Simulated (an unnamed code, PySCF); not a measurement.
# The cost of calculations on C3H4FN

C3H4FN (SMILES C=CC(=N)F) has 9 atoms, and is taken here as neutral and with spin multiplicity 1. A run at the CCSD(T)/def2-TZVPP level (211 basis functions) needed 1.8 min in the unnamed code, on 2 threads of an AMD EPYC 7R32.

Neighbour distances include: C–F 1.35 Å, C–N 1.25 Å, C–C 1.33 to 1.46 Å, N–H 1.02 Å. Single points, computed with the unnamed code. Hardware for each run: 2 threads of an AMD EPYC 7R32.

| Method | Basis | Energy (hartree) | Correlation energy (hartree) | HOMO–LUMO gap (eV) | Dipole (D) | Wall time | Notes |
| --- | --- | --- | --- | --- | --- | --- | --- |
| BLYP-D4 | def2-TZVPP (211 functions) | −271.34831 | – | 4.51 | – | 2.6 s |  |
| revPBE-D4 | def2-TZVPP (211 functions) | −271.34176 | – | 4.55 | – | 2.4 s |  |
| B97M-V | def2-TZVPP (211 functions) | −271.36209 | – | 4.97 | – | 8.5 s |  |
| r²SCAN-D4 | def2-TZVPP (211 functions) | −271.26248 | – | 4.89 | 1.37 | 4.7 s | also forces |
| HSE06-D4 | def2-TZVPP (211 functions) | −271.09132 | – | 5.84 | – | 3.0 s |  |
| PBE0-D4 | def2-TZVPP (211 functions) | −271.10492 | – | 6.62 | – | 3.5 s |  |
| r²SCAN0-D4 | def2-TZVPP (211 functions) | −271.22472 | – | 6.85 | – | 4.7 s |  |
| B2PLYP | def2-TZVPP (211 functions) | −271.20353 | – | – | – | 8.0 s | 5 frozen orbitals |
| MP2 | def2-QZVPP (405 functions) | −270.90524 | −0.98987 | – | – | 34 s | 5 frozen orbitals |
| RPA@PBE | def2-TZVPP (211 functions) | −271.29903 | −1.45071 | – | – | 5.0 s | 5 frozen orbitals |
| CCSD(T) | def2-TZVPP (211 functions) | −270.88928 | −0.98565 | – | – | 1.8 min | 5 frozen orbitals |

On like hardware and at like settings, B2PLYP/def2-TZVPP took about 3.1 times as long as BLYP-D4/def2-TZVPP, RPA@PBE/def2-TZVPP about 2.0 times and CCSD(T)/def2-TZVPP about 42 times. No ratio to BLYP-D4/def2-TZVPP is drawn for r²SCAN-D4/def2-TZVPP or MP2/def2-QZVPP, since the runs differ in settings.

Neighbour distances include: C–F 1.35 Å, C–N 1.25 Å, C–C 1.33 to 1.46 Å, N–H 1.02 Å. Single points, run with PySCF 2.14.0. Hardware for each run: 1 thread of an Intel Xeon at 2.7 GHz.

| Method | Basis | Energy (hartree) | Correlation energy (hartree) | HOMO–LUMO gap (eV) | Dipole (D) | Notes |
| --- | --- | --- | --- | --- | --- | --- |
| HF | def2-SVP (90 functions) | −269.58278 | – | 13.08 | 1.48 | also forces |
| PBE0 | def2-SVP (90 functions) | −270.78688 | – | 6.71 | 1.21 | also forces |
| MP2 | 6-311G** (114 functions) | −270.64623 | −0.78595 | – | – | 5 frozen orbitals; also forces |
| CCSD | 6-31G (53 functions) | −270.20625 | −0.52189 | – | – | 5 frozen orbitals |

The CCSD(T)/def2-TZVPP run was launched with `dft run in.yaml --threads 2 --pin off --events-out ev --progress --plain --max-ram 4352MiB`.

Times are wall-clock times, each measured once on a shared host, where other jobs can slow it. The unnamed code was a development build of December 2026, and later builds may differ in speed. Unless noted, its times include a search for a lower state from other starts. The results hold for the settings shown, and need not be converged.
